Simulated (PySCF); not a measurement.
# C4H8BNO3 at 2 levels of theory: results, times and hardware

C4H8BNO3 (SMILES COCC(C#N)B(O)O) has 17 atoms, and is taken here as neutral and with spin multiplicity 1. An NMR calculation at the PBE0/pcSseg-1 level (193 basis functions) needed 33 s in PySCF, on 1 thread of an Arm Neoverse V1. Every run below took under a minute.

Neighbour distances include: C–O 1.40 to 1.41 Å, C–N 1.15 Å, B–O 1.34 to 1.35 Å, C–C 1.44 to 1.54 Å. NMR calculations with field gradients, computed with PySCF 2.14.0 (with in-house routines). Settings: density fitting. Hardware for each run: 1 thread of an Arm Neoverse V1.

| Method | Basis | Mean C shielding (ppm) | Mean H shielding (ppm) | HOMO–LUMO gap (eV) | Wall time |
| --- | --- | --- | --- | --- | --- |
| HCTH407 | cc-pVDZ (166 functions) | 127.5 | 28.13 | 5.82 | 28 s |
| PBE0 | pcSseg-1 (193 functions) | 115.1 | 27.92 | 8.23 | 33 s |

No cost ratio is given, since the runs differ in settings.

Times are wall-clock times, each measured once on a host shared with other jobs, which makes it rough. The results hold for the settings shown, and need not be converged.
